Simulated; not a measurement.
# What LDA and CCSD(T) cost for SiN3H6F

SiN3H6F (SMILES N[Si](N)(N)F) has 11 atoms, and is taken here as neutral and with spin multiplicity 1. A run at the CCSD(T)/def2-TZVPP level (250 basis functions) finished in 4.5 min, on 4 threads of an Arm Neoverse N1. Every run below took under five minutes.

Neighbour distances: Si–F 1.61 Å, Si–N 1.70 Å, N–H 1.00 to 1.01 Å. Single points, run with an electronic-structure code. Each run used 4 threads of an Arm Neoverse N1.

| Method | Basis | Energy (hartree) | Correlation energy (hartree) | HOMO–LUMO gap (eV) | Dipole (D) | Wall time | Notes |
| --- | --- | --- | --- | --- | --- | --- | --- |
| LDA | def2-TZVPP (250 functions) | −554.36360 | – | 6.09 | – | 2.0 s |  |
| BLYP-D4 | def2-TZVPP (250 functions) | −557.46735 | – | 5.85 | – | 3.4 s |  |
| B97M-V | def2-TZVPP (250 functions) | −557.38222 | – | 6.61 | – | 12 s |  |
| r²SCAN-D4 | def2-TZVPP (250 functions) | −557.36585 | – | 7.09 | 1.32 | 7.5 s | also forces |
| HSE06-D4 | def2-TZVPP (250 functions) | −557.09794 | – | 7.56 | – | 4.6 s |  |
| PBE0-D4 | def2-TZVPP (250 functions) | −557.11759 | – | 8.34 | – | 4.6 s |  |
| r²SCAN0-D4 | def2-TZVPP (250 functions) | −557.32963 | – | 9.06 | – | 8.0 s |  |
| B2PLYP | def2-TZVPP (250 functions) | −557.22266 | – | – | – | 8.5 s | 9 frozen orbitals |
| MP2 | def2-QZVPP (478 functions) | −556.65468 | −1.09152 | – | – | 33 s | 9 frozen orbitals |
| RPA@PBE | def2-TZVPP (250 functions) | −557.06515 | −1.58073 | – | – | 8.0 s | 9 frozen orbitals |
| CCSD(T) | def2-TZVPP (250 functions) | −556.61255 | −1.07271 | – | – | 4.5 min | 9 frozen orbitals |

At the same numerical settings on the same kind of machine, B2PLYP/def2-TZVPP took about 4.2 times as long as LDA/def2-TZVPP, RPA@PBE/def2-TZVPP about 4.0 times and CCSD(T)/def2-TZVPP about 140 times. No ratio to LDA/def2-TZVPP is drawn for r²SCAN-D4/def2-TZVPP or MP2/def2-QZVPP, since the runs differ in settings.

The CCSD(T)/def2-TZVPP run was launched with `dft run in.yaml --threads 4 --pin off --events-out ev --progress --plain --max-ram 10444MiB`.

Times are wall-clock times, each measured once on a host shared with other jobs, which makes it rough. The times of the program are those of a development build of December 2026. Unless noted, its times include a search for a lower state from other starts. Results belong to these settings; their convergence is not shown here.
